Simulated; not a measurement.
# What PBE and MP2 cost for AlNH2ClF

AlNH2ClF has 6 atoms, and is taken here with a charge of +1 and with spin multiplicity 2. A run at the MP2/def2-TZVP level (148 basis functions) finished in 5.1 s, on 1 thread of an Arm Neoverse V1. Every run below took under a minute.

Neighbour distances: Al–Cl 2.03 Å, Al–F 1.63 Å, Al–N 1.95 Å, N–H 1.03 Å. Single points, run with an electronic-structure code. Settings: def2-TZVP (148 functions); unrestricted. Hardware for each run: 1 thread of an Arm Neoverse V1.

| Method | Energy (hartree) | Correlation energy (hartree) | Wall time | Notes |
| --- | --- | --- | --- | --- |
| PBE | −857.85890 | – | 11 s |  |
| HF | −856.44775 | – | 4.5 s |  |
| B3LYP | −858.38423 | – | 9.0 s |  |
| MP2 | −857.10859 | −0.66084 | 5.1 s | 12 frozen orbitals |

No ratio to PBE is drawn for B3LYP or MP2, because of searches for a lower state.

The MP2 run was launched with `dft run molecule.yaml --threads 1 --pin off --max-ram 3480MiB --events-out events.jsonl --progress --plain --runs-dir runs`.

Each time is the wall time of a single run on a shared host, where other jobs can slow it. The program was a development build of December 2026, and later builds may differ in speed. Unless noted, its times include a search for a lower state from other starts. The results hold for the settings shown, and need not be converged.
